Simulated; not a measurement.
CH4ClFSSi at 8 levels of theory: results, times and hardware

CH4ClFSSi (SMILES FC[SiH](S)Cl) has 9 atoms, and is taken here as neutral and with spin multiplicity 1. A run at the CCSD(T)/def2-TZVPP level (244 basis functions) finished in 2.1 min, on 4 threads of an Arm Neoverse V1.

Neighbour distances include: Si–Cl 2.05 Å, Si–S 2.13 Å, Si–C 1.89 Å, C–F 1.39 Å. Single points, computed with an electronic-structure code. Hardware for each run: 4 threads of an Arm Neoverse V1.

Method     Basis                       Energy (hartree)  Correlation energy (hartree)  HOMO–LUMO gap (eV)  Dipole (D)  Wall time  Notes
PBE-D4     def2-TZVPP (244 functions)  −1287.76286       –                             5.60                1.75        2.4 s      also forces
r²SCAN-D4  def2-TZVPP (244 functions)  −1288.26769       –                             6.25                1.82        4.7 s      also forces
B3LYP-D4   def2-TZVPP (244 functions)  −1288.48142       –                             7.26                1.89        4.8 s      also forces
PBE0-D4    def2-TZVPP (244 functions)  −1287.86614       –                             7.80                –           3.2 s
ωB97X-V    def2-TZVPP (244 functions)  −1288.19556       –                             12.28               –           8.0 s
B2PLYP     def2-TZVPP (244 functions)  −1287.94502       –                             –                   –           4.9 s      17 frozen orbitals
MP2        def2-QZVPP (444 functions)  −1286.79701       −0.98450                      –                   –           18 s       17 frozen orbitals
CCSD(T)    def2-TZVPP (244 functions)  −1286.76874       −0.99543                      –                   –           2.1 min    17 frozen orbitals

On like hardware and at like settings, r²SCAN-D4/def2-TZVPP took about 2.0 times as long as PBE-D4/def2-TZVPP, and B3LYP-D4/def2-TZVPP about 2.0 times. No ratio to PBE-D4/def2-TZVPP is drawn for the other higher levels, since the runs differ in settings.

The CCSD(T)/def2-TZVPP run was launched with:
    dft run in.yaml --threads 4 --pin off --events-out ev --progress --plain --max-ram 10444MiB

Each time is the wall time of a single run on a shared host, where other jobs can slow it. The times of the program are those of a development build of December 2026. Unless noted, its times include a search for a lower state from other starts. The results hold for the settings shown, and need not be converged.
